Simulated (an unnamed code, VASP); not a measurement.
How long does r²SCAN take for KMgI3?

The system is a crystal of composition KMgI3. A relaxation of cell and atoms at the r²SCAN+rVV10 level (10 atoms, 4×4×4 k mesh) finished in 2.0 min in the unnamed code, on 4 threads of an Arm Neoverse V2.

Starting cell: 10 atoms, space group R-3, edges of 8.930 Å, angles of 50.7°, 39.34 Å³ per atom. Relaxation of cell and atoms, run with the unnamed code. Settings: plane waves to 500 eV with PAW; a 4×4×4 k mesh; no spin polarisation. r²SCAN+rVV10 took 2.0 min on 4 threads of an Arm Neoverse V2. Result: relaxed volume 39.25 Å³/atom, gap 4.25 eV.

The cell is the same as at the start above. Single point with forces and stress, run with VASP 6.6.1. Settings: plane waves to 600 eV with PAW (I, K_sv, Mg); a 4×4×4 k mesh; no spin polarisation; PBEsol. Result: gap 3.50 eV, pressure 0.0 GPa.

The r²SCAN+rVV10 run was launched with:
    dft run input.yaml --threads 4 --pin off --max-ram 4608MiB --backend cpu --events-out ev --progress --plain --runs-dir out

Each time is the wall time of a single run on a host shared with other jobs, which makes it rough. The times of the unnamed code are those of a development build of December 2026. Gaps are read on the k mesh, which can miss the band edges. Results belong to these settings; their convergence is not shown here.
